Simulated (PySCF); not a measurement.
# What ωB97X and PBE0 cost for CH2F3O3S

CH2F3O3S (SMILES O=S(O)(=[OH+])C(F)(F)F) has 10 atoms, and is taken here with a charge of +1 and with spin multiplicity 1. A TDDFT calculation at the PBE0/def2-SVPD level (201 basis functions) finished in 51 s in PySCF, on 1 thread of an Arm Neoverse N1. Every run below took under a minute.

Neighbour distances: S–O 1.43 to 1.57 Å, C–S 1.92 Å, C–F 1.29 to 1.30 Å, O–H 0.98 Å. TDDFT calculation with polarisability, computed with PySCF 2.14.0 (with in-house routines). Settings: def2-SVPD (201 functions); density fitting. PBE0 (6 singlets) took 51 s on 1 thread of an Arm Neoverse N1. Result: lowest singlet excitation 8.37 eV, HOMO–LUMO gap 9.89 eV.

The geometry is the same as above. Single point, computed with PySCF 2.14.0 (with in-house routines). Settings: def2-TZVP (266 functions); density fitting. ωB97X-D3(BJ) took 37 s on 1 thread of an Arm Neoverse N1. Result: energy −962.68638 hartree, HOMO–LUMO gap 14.66 eV.

Times are wall-clock times, each measured once on a host shared with other jobs, which makes it rough. The results hold for the settings shown, and need not be converged.
